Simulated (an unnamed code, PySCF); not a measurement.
C5H5Na: results and run times by method

C5H5Na (SMILES [cH]12->[Na+]345<-[cH]1[cH]->3[cH-]->4[cH]->52) has 11 atoms, and is taken here as neutral and with spin multiplicity 1. A run at the CCSD(T)/6-31G** level (113 basis functions) needed 1.8 min in PySCF, on 1 thread of an Intel Xeon at 2.7 GHz.

Neighbour distances: Na–C 2.39 to 2.40 Å, C–C 1.40 Å, C–H 1.08 Å. Single points, run with PySCF 2.14.0. Each run used 1 thread of an Intel Xeon at 2.7 GHz.

Method   Basis                     Energy (hartree)  Correlation energy (hartree)  HOMO–LUMO gap (eV)  Dipole (D)  Wall time  Notes
BP86     cc-pVDZ (113 functions)   −355.83309        –                             3.00                5.71        62 s       also forces
HF       def2-SVP (110 functions)  −353.88974        –                             7.62                6.01        14 s       also forces
B3LYP    6-31G* (104 functions)    −355.82364        –                             3.50                5.37        52 s       Cartesian functions; also forces
PBE0     def2-SVP (110 functions)  −355.29845        –                             4.27                5.87        47 s       also forces
MP2      STO-3G (39 functions)     −350.09599        −0.33008                      –                   –           4.5 s      6 frozen orbitals; also forces
CCSD(T)  6-31G** (113 functions)   −354.82608        −0.74271                      –                   –           1.8 min    6 frozen orbitals

On like hardware and at like settings, PBE0/def2-SVP took about 3.3 times as long as HF/def2-SVP. No ratio to HF/def2-SVP is drawn for B3LYP/6-31G*, MP2/STO-3G or CCSD(T)/6-31G**, since the runs differ in settings.

Neighbour distances: Na–C 2.39 to 2.40 Å, C–C 1.40 Å, C–H 1.08 Å. Single point, run with the unnamed code. Settings: def2-SVP (110 functions); no search from other starts. r²SCAN-D4 result: energy −355.48598 hartree.

The CCSD(T)/6-31G** run was launched with:
    OMP_NUM_THREADS=1 python calc.py

Each time is the wall time of a single run on a shared host, where other jobs can slow it. The unnamed code was a development build of December 2026. The results hold for the settings shown, and need not be converged.
